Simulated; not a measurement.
# What r²SCAN and PBE0 cost for SnGeSiH5F

SnGeSiH5F (SMILES F[SiH2][Sn][GeH3]) has 9 atoms, and is taken here as neutral and with spin multiplicity 3, which need not be its ground state. A run at the PBE0/def2-TZVPD level (238 basis functions) finished in 15 s, on 2 threads of an Intel Xeon 6975P-C (Granite Rapids). Every run below took under a minute.

Neighbour distances include: Sn–Ge 2.69 Å, Sn–Si 2.64 Å, Si–F 1.64 Å, Ge–H 1.54 Å. Single point, run with an electronic-structure code. Settings: def2-TZVPD (238 functions); unrestricted; core potential. PBE0 took 15 s on 2 threads of an Intel Xeon 6975P-C (Granite Rapids). Result: energy −2683.22949 hartree.

Another geometry was used too. Neighbour distances include: Sn–Ge 2.63 Å, Sn–Si 2.61 Å, Si–F 1.63 Å, Ge–H 1.51 to 1.52 Å. Single point, run with an electronic-structure code. Settings: def2-SVP (115 functions); unrestricted; no search from other starts; core potential. r²SCAN-D4 took 2.3 s on 2 threads of an Intel Xeon 6975P-C (Granite Rapids). Result: energy −2683.20543 hartree.

The PBE0/def2-TZVPD run was launched with `dft run input.yaml --threads 2 --pin off --max-ram 4350MiB --events-out events.jsonl --progress --plain --runs-dir runs`.

Each time is the wall time of a single run on a shared host, where other jobs can slow it. The times of the program are those of a development build of December 2026. Unless noted, its times include a search for a lower state from other starts. The results hold for the settings shown, and need not be converged.
